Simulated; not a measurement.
How long does G₀W₀@PBEsol take for ThTi2O6?

The system is a crystal of composition ThTi2O6. A run at the G₀W₀@PBEsol level (9 atoms, 4×4×2 k mesh) needed 7.9 s, on one NVIDIA H100 GPU and 2 threads of an AMD EPYC 7R13 (Zen 3). Every run below took under five minutes.

Cell: 9 atoms, space group C2/m, edges of 5.270, 5.270 and 7.036 Å, angles of 116.7°, 116.7° and 42.5°, 12.86 Å³ per atom. Single points, run with an electronic-structure code. Settings: no spin polarisation.

Method       Basis        k mesh  Gap (eV)  Pressure (GPa)  Largest force (eV/Å)  Wall time  Hardware                                            Notes
PBE          PAW, 420 eV  8×8×5   3.18      4.5             1.495                 13 s       4 threads, Arm Neoverse V1                          also forces, stress and fields on a grid
r²SCAN       PAW, 500 eV  8×8×4   3.57      1.2             1.434                 21 s       2 threads, AMD EPYC 7R13 (Zen 3)                    also forces, stress, bands on a path and fields on a grid
HSE06        PAW, 420 eV  6×6×4   4.78      −0.9            1.530                 2.1 min    1 × NVIDIA H100 + 2 threads, AMD EPYC 7R13 (Zen 3)  also forces, stress, bands on a path and fields on a grid
PBE0         PAW, 420 eV  6×6×4   5.54      −0.9            1.533                 2.2 min    1 × NVIDIA H100 + 2 threads, AMD EPYC 7R13 (Zen 3)  also forces, stress and bands on a path
G₀W₀@PBEsol  PAW, 420 eV  4×4×2   4.96      –               –                     7.9 s      1 × NVIDIA H100 + 2 threads, AMD EPYC 7R13 (Zen 3)  224 empty bands; screening to 90 eV; contour deformation

No ratio to PBE is drawn for the higher levels, since the runs differ in hardware and settings. The 4.96 eV of G₀W₀@PBEsol is a quasiparticle gap; its starting point has 3.15 eV. The forces show that the atoms are well away from equilibrium.

The r²SCAN run was launched with:
    dft run input.yaml --threads 2 --pin off --max-ram 20275MiB --backend cpu --events-out ev --progress --plain --runs-dir out

Each time is the wall time of a single run on a host shared with other jobs, which makes it rough. Other jobs may have used the GPU too. The program was a development build of December 2026, and later builds may differ in speed. Gaps are read on the k mesh, which can miss the band edges. Results belong to these settings; their convergence is not shown here.
